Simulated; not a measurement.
AgBr at 6 levels of theory: results, times and hardware

The system is a crystal of composition AgBr. A run at the HSE06 level (4 atoms, 6×6×4 k mesh) finished in 2.6 min, on 2 threads of an Arm Neoverse V2.

Cell: 4 atoms, space group P6_3mc, edges of 4.446, 4.446 and 7.120 Å, angles of 90°, 90° and 120°, 30.47 Å³ per atom. Single points with forces, stress and bands on a path, computed with an electronic-structure code. Settings: a 6×6×4 k mesh; no spin polarisation. Each run used 2 threads of an Arm Neoverse V2.

Method  Basis        Gap (eV)  Pressure (GPa)  Largest force (eV/Å)  Wall time
LDA     PAW, 420 eV  0.81      −3.6            0.009                 4.1 s
PBE     PAW, 420 eV  1.11      0.9             0.003                 4.3 s
r²SCAN  PAW, 500 eV  1.56      0.0             0.000                 8.5 s
HSE06   PAW, 420 eV  2.45      0.8             0.004                 2.6 min
PBE0    PAW, 420 eV  3.13      0.7             0.004                 2.6 min

On like hardware and at like settings, PBE0 took about 39 times as long as LDA. No ratio to LDA is drawn for r²SCAN, since the runs differ in settings. The gap is 1.34 eV wider with HSE06 than with PBE.

The starting cell is the same as above. Relaxation of cell and atoms, run with an electronic-structure code. Settings: plane waves to 420 eV with PAW; a 6×6×2 k mesh; no spin polarisation. HSE06 took 3.2 min on 2 threads of an Arm Neoverse V2. Result: relaxed volume 31.26 Å³/atom, gap 2.48 eV.

Starting cell: 4 atoms, space group P6_3mc, edges of 4.469, 4.469 and 7.270 Å, angles of 90°, 90° and 120°, 31.44 Å³ per atom. Relaxations of cell and atoms, computed with an electronic-structure code. Settings: a 6×6×4 k mesh; no spin polarisation. Each run used 2 threads of an Arm Neoverse V2.

Method  Basis        Relaxed volume (Å³/atom)  Gap (eV)  Wall time
PBEsol  PAW, 420 eV  28.90                     0.91      13 s
r²SCAN  PAW, 500 eV  30.47                     1.56      34 s

No ratio is drawn from the two times, since the runs differ in settings.

The HSE06 (single point) run was launched with:
    dft run input.yaml --threads 2 --pin off --max-ram 2211MiB --backend cpu --events-out ev --progress --plain --runs-dir out

Each time is the wall time of a single run on a host shared with other jobs, which makes it rough. The program was a development build of December 2026, and later builds may differ in speed. Gaps are read on the k mesh, which can miss the band edges. Results belong to these settings; their convergence is not shown here.
